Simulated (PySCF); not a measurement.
# How long does CAM-B3LYP take for C2N2Yb?

C2N2Yb has 5 atoms, and is taken here with a charge of +1 and with spin multiplicity 1. A run at the CAM-B3LYP level (89 basis functions) finished in 4.4 s in PySCF, on 2 threads of an Arm Neoverse V1, building on an earlier run. Every run below took under ten seconds.

Neighbour distances: Yb–N 2.07 Å, Yb–C 3.27 Å, C–N 1.20 Å. Single points with forces, computed with PySCF 2.14.0. Settings: Yb lcecp-1-SVP with ECP59, N def2-SVP, C def2-SVP (89 functions); density fitting; 13 f electrons in the core, outside the multiplicity; started from an earlier run. Each one ran with 2 threads of an Arm Neoverse V1.

| Method | Energy (hartree) | HOMO–LUMO gap (eV) | Wall time |
| --- | --- | --- | --- |
| PBE | −224.47282 | 1.85 | 3.7 s |
| TPSS | −224.72419 | 2.30 | 4.9 s |
| CAM-B3LYP | −224.56995 | 6.40 | 4.4 s |
| TPSSh | −224.69398 | 3.19 | 4.6 s |

No ratio to PBE is drawn for TPSS, CAM-B3LYP or TPSSh, because of a start from an earlier run.

The CAM-B3LYP run was launched with `OMP_NUM_THREADS=2 python run.py`.

Each time is the wall time of a single run on a shared host, where other jobs can slow it. Results belong to these settings; their convergence is not shown here.
